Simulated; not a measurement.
# How long does r²SCAN take for C2H6AlBr?

C2H6AlBr has 10 atoms, and is taken here as neutral and with spin multiplicity 1. A run at the r²SCAN-D4/def2-SVP level (108 basis functions) took 2.2 s, on 2 threads of an Arm Neoverse V1. Every run below took under ten seconds.

Neighbour distances: Al–Br 2.29 Å, Al–C 1.88 Å, C–H 1.08 to 1.11 Å. No bond of normal length joins CH2AlBr and CH4, which come within 2.88 Å. Single points, computed with an electronic-structure code. Hardware for each run: 2 threads of an Arm Neoverse V1.

| Method | Basis | Energy (hartree) | Wall time | Notes |
| --- | --- | --- | --- | --- |
| r²SCAN-D4 | def2-SVP (108 functions) | −2895.83889 | 2.2 s | no search from other starts |
| HF | STO-3G (43 functions) | −2861.88888 | 0.22 s |  |

No cost ratio is given, since the runs differ in settings.

The r²SCAN-D4/def2-SVP run was launched with `dft run input.yaml --threads 2 --pin off --max-ram 4350MiB --events-out events.jsonl --progress --plain --runs-dir runs`.

Each time is the wall time of a single run on a shared host, where other jobs can slow it. The times of the program are those of a development build of December 2026. Unless noted, its times include a search for a lower state from other starts. The results hold for the settings shown, and need not be converged.
